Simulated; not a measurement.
# The cost of calculations on Mo30Co

The system is a supercell of composition Mo30Co. A run at the r²SCAN level (31 atoms, 2×2×2 k mesh) took 35 s, on one NVIDIA H100 GPU and 2 threads of an AMD EPYC 7R13 (Zen 3).

Cell: 31 atoms, edges of 8.942 Å, angles of 60°, 16.31 Å³ per atom. Single points with forces, computed with an electronic-structure code. Settings: spin-polarised. Hardware for each run: one NVIDIA H100 GPU and 2 threads of an AMD EPYC 7R13 (Zen 3).

| Method | Basis | k mesh | Gap (eV) | Largest force (eV/Å) | Net moment (μB) | Wall time |
| --- | --- | --- | --- | --- | --- | --- |
| PBE | PAW (an earlier set), 420 eV | 4×4×4 | none | 0.308 | 1.58 | 28 s |
| r²SCAN | PAW (an earlier set), 500 eV | 2×2×2 | none | 0.105 | 2.52 | 35 s |

No ratio is drawn from the two times, since the runs differ in settings.

Each time is the wall time of a single run on a host shared with other jobs, which makes it rough. Other jobs may have used the GPU too. The times of the program are those of a development build of December 2026. With spin, its times can include a search for a lower state. Some runs may not have reached the lowest state. Results belong to these settings; their convergence is not shown here.
